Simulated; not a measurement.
# Ru34Co: results and run times by method

The system is a supercell of composition Ru34Co. A run at the r²SCAN level (35 atoms, 2×2×2 k mesh) finished in 62 s, on one NVIDIA H100 GPU and 2 threads of an AMD EPYC 7R13 (Zen 3).

Cell: 35 atoms, edges of 8.168, 8.168 and 8.574 Å, angles of 90°, 90° and 120°, 14.15 Å³ per atom. Single points with forces, computed with an electronic-structure code. Settings: a 2×2×2 k mesh; spin-polarised. Each run used one NVIDIA H100 GPU and 2 threads of an AMD EPYC 7R13 (Zen 3).
- LDA (plane waves to 420 eV with PAW (an earlier set)): 10 s; no gap, largest force 0.205 eV/Å, net moment 1.90 μB
- PBEsol (plane waves to 420 eV with PAW (an earlier set)): 11 s; no gap, largest force 0.141 eV/Å, net moment 2.07 μB
- r²SCAN (plane waves to 500 eV with PAW (an earlier set)): 62 s; no gap, largest force 0.166 eV/Å, net moment 2.59 μB

No ratio to LDA is drawn for r²SCAN, since the runs differ in settings.

Times are wall-clock times, each measured once on a host shared with other jobs, which makes it rough. Other jobs may have used the GPU too. The times of the program are those of a development build of December 2026. With spin, its times can include a search for a lower state. Some runs may not have reached the lowest state. Results belong to these settings; their convergence is not shown here.
